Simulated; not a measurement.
# Timings for NbB7: PBE, CCSD(T) and more

NbB7 has 8 atoms, and is taken here as neutral and with spin multiplicity 5, which need not be its ground state. A run at the CCSD(T)/def2-SVP level (129 basis functions) needed 3.1 s, on one NVIDIA H100 GPU and 2 threads of an AMD EPYC 7R13 (Zen 3), building on an earlier run. Every run below took under a minute.

Neighbour distances: Nb–B 2.14 to 2.56 Å, B–B 1.57 to 1.81 Å. Single points, run with an electronic-structure code. Settings: unrestricted; no search from other starts.

| Method | Basis | Energy (hartree) | Correlation energy (hartree) | Wall time | Hardware | Notes |
| --- | --- | --- | --- | --- | --- | --- |
| PBE-D4 | def2-TZVP (257 functions) | −230.46561 | – | 11 s | 2 threads, AMD EPYC 7R13 (Zen 3) | core potential; started from an earlier run |
| r²SCAN-D4 | def2-TZVP (257 functions) | −230.62582 | – | 22 s | 2 threads, AMD EPYC 7R13 (Zen 3) | core potential; started from an earlier run |
| HF | STO-3G (62 functions) | −3886.18845 | – | 2.6 s | 2 threads, AMD EPYC 7R13 (Zen 3) |  |
| BHLYP-D4 | def2-TZVP (257 functions) | −230.45408 | – | 36 s | 2 threads, AMD EPYC 7R13 (Zen 3) | core potential; started from an earlier run |
| PBE0-D4 | def2-TZVP (257 functions) | −230.44691 | – | 23 s | 2 threads, AMD EPYC 7R13 (Zen 3) | core potential; started from an earlier run |
| B2PLYP | def2-TZVP (257 functions) | −230.38743 | – | 24 s | 2 threads, AMD EPYC 7R13 (Zen 3) | 7 frozen orbitals; core potential; started from an earlier run |
| MP2 | def2-TZVP (257 functions) | −229.88434 | −1.02644 | 17 s | 2 threads, AMD EPYC 7R13 (Zen 3) | 7 frozen orbitals; core potential; started from an earlier run |
| CCSD(T) | def2-SVP (129 functions) | −229.59544 | −0.93312 | 3.1 s | 1 × NVIDIA H100 + 2 threads, AMD EPYC 7R13 (Zen 3) | 7 frozen orbitals; core potential; started from an earlier run |

No ratio to PBE-D4/def2-TZVP is drawn for the higher levels, because of different hardware or settings or a start from an earlier run. ⟨S²⟩ of the unrestricted determinant reaches 6.55, against 6.00 for a pure spin state. The T1 diagnostic reaches 0.052, so coupled cluster is less dependable here than usual.

The CCSD(T)/def2-SVP run was launched with `dft run in.yaml --threads 2 --pin off --events-out ev --progress --plain --max-ram 31744MiB --backend cuda --devices 0, --max-vram 18GiB`.

Times are wall-clock times, each measured once on a host shared with other jobs, which makes it rough. Other jobs may have used the GPU too. The times of the program are those of a development build of December 2026. The results hold for the settings shown, and need not be converged.
